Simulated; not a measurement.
# What PBE and r²SCAN cost for Ru3Al2

Ru3Al2 has 5 atoms, and is taken here as neutral and with spin multiplicity 3, which need not be its ground state. A run at the r²SCAN/STO-3G level (99 basis functions) needed 57 s, on 4 threads of an Arm Neoverse V1.

Neighbour distances: Ru–Ru 2.26 to 3.59 Å, Ru–Al 2.45 to 2.55 Å. Single point with forces, run with an electronic-structure code. Settings: STO-3G (99 functions); unrestricted; no search from other starts. r²SCAN took 57 s on 4 threads of an Arm Neoverse V1. Result: energy −13678.01641 hartree, dipole 3.86 D.

⟨S²⟩ of the unrestricted determinant reaches 5.34, against 2.00 for a pure spin state.

The starting geometry is the same as above. Geometry optimisation, run with an electronic-structure code. Settings: def2-SVP (129 functions); unrestricted; no search from other starts; core potential. PBE-D4 took 16 s on 4 threads of an Arm Neoverse V1. Result: energy −769.23907 hartree, dipole 0.68 D.

The r²SCAN/STO-3G run was launched with `dft run in.yaml --threads 4 --pin off --events-out ev --progress --plain --max-ram 4787MiB`.

Times are wall-clock times, each measured once on a shared host, where other jobs can slow it. The program was a development build of December 2026, and later builds may differ in speed. The results hold for the settings shown, and need not be converged.
